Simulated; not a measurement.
# What LDA and CCSD(T) cost for CH6AlNS

CH6AlNS has 10 atoms, and is taken here as neutral and with spin multiplicity 1. A run at the CCSD(T)/def2-TZVPP level (230 basis functions) finished in 2.1 min, on 2 threads of an Arm Neoverse V1. Every run below took under five minutes.

Neighbour distances include: C–S 1.76 Å, Al–N 1.99 Å, Al–C 1.97 Å, C–N 1.52 Å. Single points, computed with an electronic-structure code. Hardware for each run: 2 threads of an Arm Neoverse V1.

| Method | Basis | Energy (hartree) | Correlation energy (hartree) | HOMO–LUMO gap (eV) | Dipole (D) | Wall time | Notes |
| --- | --- | --- | --- | --- | --- | --- | --- |
| LDA | def2-TZVPP (230 functions) | −733.86819 | – | 5.00 | – | 1.8 s |  |
| revPBE-D4 | def2-TZVPP (230 functions) | −737.00323 | – | 5.08 | – | 3.1 s |  |
| B97M-V | def2-TZVPP (230 functions) | −736.97333 | – | 5.53 | – | 15 s |  |
| r²SCAN-D4 | def2-TZVPP (230 functions) | −737.02643 | – | 5.73 | 3.64 | 8.0 s | also forces |
| HSE06-D4 | def2-TZVPP (230 functions) | −736.75480 | – | 6.27 | – | 5.0 s |  |
| PBE0-D4 | def2-TZVPP (230 functions) | −736.77428 | – | 7.04 | – | 4.5 s |  |
| ωB97X-V | def2-TZVPP (230 functions) | −737.00822 | – | 11.20 | – | 13 s |  |
| B2PLYP | def2-TZVPP (230 functions) | −736.80671 | – | – | – | 8.5 s | 12 frozen orbitals |
| MP2 | def2-QZVPP (434 functions) | −736.02617 | −0.70080 | – | – | 37 s | 12 frozen orbitals |
| RPA@PBE | def2-TZVPP (230 functions) | −736.36752 | −1.11491 | – | – | 7.0 s | 12 frozen orbitals |
| CCSD(T) | def2-TZVPP (230 functions) | −736.03051 | −0.72836 | – | – | 2.1 min | 12 frozen orbitals |

With matching settings and hardware, B2PLYP/def2-TZVPP took about 4.9 times as long as LDA/def2-TZVPP, RPA@PBE/def2-TZVPP about 4.0 times and CCSD(T)/def2-TZVPP about 71 times. No ratio to LDA/def2-TZVPP is drawn for r²SCAN-D4/def2-TZVPP or MP2/def2-QZVPP, since the runs differ in settings.

The CCSD(T)/def2-TZVPP run was launched with `dft run in.yaml --threads 2 --pin off --events-out ev --progress --plain --max-ram 4352MiB`.

Times are wall-clock times, each measured once on a shared host, where other jobs can slow it. The times of the program are those of a development build of December 2026. Unless noted, its times include a search for a lower state from other starts. The results hold for the settings shown, and need not be converged.
